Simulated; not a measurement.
# Timings for C5H4FP: r²SCAN, CCSD(T) and more

C5H4FP (SMILES Fc1ccpcc1) has 11 atoms, and is taken here as neutral and with spin multiplicity 1. A run at the CCSD(T)/def2-SVP level (122 basis functions) took 19 s, on 2 threads of an Arm Neoverse V2.

Neighbour distances: C–P 1.76 Å, C–F 1.35 Å, C–C 1.40 Å, C–H 1.10 Å. Single points, computed with an electronic-structure code. Each one ran with 2 threads of an Arm Neoverse V2.
- MP2 (def2-TZVPP, 284 functions; 11 frozen orbitals): 11 s; energy −633.11884 hartree, correlation energy −1.17663 hartree
- CCSD(T) (def2-SVP, 122 functions; 11 frozen orbitals): 19 s; energy −632.51312 hartree, correlation energy −1.02412 hartree

No cost ratio is given, since the runs differ in settings.

Another geometry was used too. Neighbour distances: C–P 1.74 Å, C–F 1.35 Å, C–C 1.38 Å, C–H 1.08 Å. Single point, run with an electronic-structure code. Settings: def2-SVP (122 functions); no search from other starts. r²SCAN-D4 took 2.4 s on 2 threads of an Arm Neoverse V2. Result: energy −633.61465 hartree, HOMO–LUMO gap 4.22 eV.

The CCSD(T)/def2-SVP run was launched with `dft run input.yaml --threads 2 --pin off --max-ram 5220MiB --events-out events.jsonl --progress --plain --runs-dir runs`.

Times are wall-clock times, each measured once on a host shared with other jobs, which makes it rough. The program was a development build of December 2026, and later builds may differ in speed. Unless noted, its times include a search for a lower state from other starts. The results hold for the settings shown, and need not be converged.
